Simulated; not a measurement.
# Timings for C2H9InOSi: PBE, CCSD(T) and more

C2H9InOSi has 14 atoms, and is taken here with a charge of +1 and with spin multiplicity 2. A run at the CCSD(T)/def2-TZVPP level (311 basis functions) needed 56 s, on one NVIDIA H100 GPU and 2 threads of an AMD EPYC 7R13 (Zen 3). Every run below took under a minute.

Neighbour distances include: In–O 2.00 Å, In–C 2.15 Å, Si–O 1.62 Å, C–C 1.52 Å. Single points, run with an electronic-structure code. Settings: unrestricted; core potential. Each one ran with one NVIDIA H100 GPU and 2 threads of an AMD EPYC 7R13 (Zen 3).

| Method | Basis | Energy (hartree) | Correlation energy (hartree) | Wall time | Notes |
| --- | --- | --- | --- | --- | --- |
| PBE-D4 | def2-TZVPP (311 functions) | −635.92402 | – | 7.0 s |  |
| r²SCAN-D4 | def2-TZVPP (311 functions) | −636.22306 | – | 9.5 s |  |
| B3LYP-D4 | def2-TZVPP (311 functions) | −636.37238 | – | 7.5 s |  |
| PBE0-D4 | def2-TZVPP (311 functions) | −635.95481 | – | 5.5 s |  |
| ωB97M-V | def2-TZVPP (311 functions) | −636.08603 | – | 22 s |  |
| B2PLYP | def2-TZVPP (311 functions) | −635.78689 | – | 20 s | 12 frozen orbitals |
| MP2 | def2-QZVPP (593 functions) | −634.98353 | −1.18831 | 44 s | 12 frozen orbitals |
| CCSD(T) | def2-TZVPP (311 functions) | −634.84078 | −1.06462 | 56 s | 12 frozen orbitals |

No ratio to PBE-D4/def2-TZVPP is drawn for the higher levels, because of different settings or searches for a lower state. The T1 diagnostic reaches 0.067, so coupled cluster is less dependable here than usual.

The CCSD(T)/def2-TZVPP run was launched with `dft run in.yaml --threads 2 --pin off --events-out ev --progress --plain --max-ram 32768MiB --backend cuda --devices 0, --max-vram 18GiB`.

Times are wall-clock times, each measured once on a shared host, where other jobs can slow it. Other jobs may have used the GPU too. The program was a development build of December 2026, and later builds may differ in speed. Unless noted, its times include a search for a lower state from other starts. The results hold for the settings shown, and need not be converged.
